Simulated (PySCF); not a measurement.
# What OPBE and B3LYP cost for CH3I

CH3I has 5 atoms, and is taken here as neutral and with spin multiplicity 1. A run at the B3LYP-D3(BJ)/ma-def2-TZVP level (107 basis functions) finished in 3.2 s in PySCF, on 1 thread of an Arm Neoverse N1. Every run below took under ten seconds.

Neighbour distances: C–H 1.09 Å. No bond of normal length joins CH3 and I, which come within 3.49 Å. Single points, computed with PySCF 2.14.0 (with in-house routines). Settings: ma-def2-TZVP (107 functions); density fitting; core potential. Hardware for each run: 1 thread of an Arm Neoverse N1.

| Method | Energy (hartree) | HOMO–LUMO gap (eV) | Dipole (D) | Wall time |
| --- | --- | --- | --- | --- |
| OPBE | −337.93713 | 0.38 | 3.47 | 8.3 s |
| B3LYP-D3(BJ) | −337.64197 | 1.62 | 3.94 | 3.2 s |
| M06 | −337.55474 | 2.14 | 3.59 | 6.0 s |

At the same numerical settings on the same kind of machine, B3LYP-D3(BJ) took about 0.39 times as long as OPBE. A ratio under one can come from fewer iterations or a quieter host. No ratio to OPBE is drawn for M06, since the runs differ in settings.

Each time is the wall time of a single run on a shared host, where other jobs can slow it. Results belong to these settings; their convergence is not shown here.
